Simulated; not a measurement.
# The cost of calculations on Ti2GeN4

The system is a crystal of composition Ti2GeN4. A relaxation of cell and atoms at the r²SCAN+rVV10 level (7 atoms, 8×8×8 k mesh) took 62 s, on 4 threads of an Arm Neoverse V1. Every run below took under five minutes.

Starting cell: 7 atoms, space group R-3m, edges of 10.268 Å, angles of 16.8°, 11.31 Å³ per atom. Relaxation of cell and atoms, run with an electronic-structure code. Settings: plane waves to 500 eV with PAW; an 8×8×8 k mesh; no spin polarisation. r²SCAN+rVV10 took 62 s on 4 threads of an Arm Neoverse V1. Result: relaxed volume 10.87 Å³/atom, gap 2.29 eV.

Starting cell: 7 atoms, space group P1, edges of 10.316, 10.304 and 10.307 Å, angles of 16.9°, 16.8° and 16.9°, 11.48 Å³ per atom. Relaxation of cell and atoms, computed with an electronic-structure code. Further output: fields on a grid. Settings: plane waves to 420 eV with PAW; a 6×6×6 k mesh; no spin polarisation. PBEsol took 2.4 min on 4 threads of an Arm Neoverse V1. Result: relaxed volume 11.28 Å³/atom, gap 2.19 eV.

The r²SCAN+rVV10 run was launched with `dft run input.yaml --threads 4 --pin off --max-ram 4608MiB --backend cpu --events-out ev --progress --plain --runs-dir out`.

Each time is the wall time of a single run on a host shared with other jobs, which makes it rough. The program was a development build of December 2026, and later builds may differ in speed. Gaps are read on the k mesh, which can miss the band edges. The results hold for the settings shown, and need not be converged.
